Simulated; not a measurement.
# The cost of calculations on K2SnSi3O9

The system is a periodic cell of composition K2SnSi3O9. A run at the r²SCAN level (30 atoms, 3×3×3 k mesh) took 2.8 min, on 1 thread of an Arm Neoverse V1.

Cell: 30 atoms, space group R3, edges of 7.784 Å, angles of 83.1°, 15.41 Å³ per atom. Single points with forces, stress, populations and field gradients, computed with an electronic-structure code. Settings: a 3×3×3 k mesh; no spin polarisation. Hardware for each run: 1 thread of an Arm Neoverse V1.

| Method | Basis | Gap (eV) | Pressure (GPa) | Largest force (eV/Å) | Wall time | Notes |
| --- | --- | --- | --- | --- | --- | --- |
| PBE | PAW, 420 eV | 3.86 | −0.3 | 0.052 | 88 s | also fields on a grid |
| r²SCAN | PAW, 500 eV | 4.51 | −4.6 | 0.464 | 2.8 min |  |

No ratio is drawn from the two times, since the runs differ in settings.

The r²SCAN run was launched with `dft run input.yaml --threads 1 --pin off --max-ram 2560MiB --backend cpu --events-out ev --progress --plain --runs-dir out`.

Each time is the wall time of a single run on a shared host, where other jobs can slow it. The program was a development build of December 2026, and later builds may differ in speed. Gaps are read on the k mesh, which can miss the band edges. The results hold for the settings shown, and need not be converged.
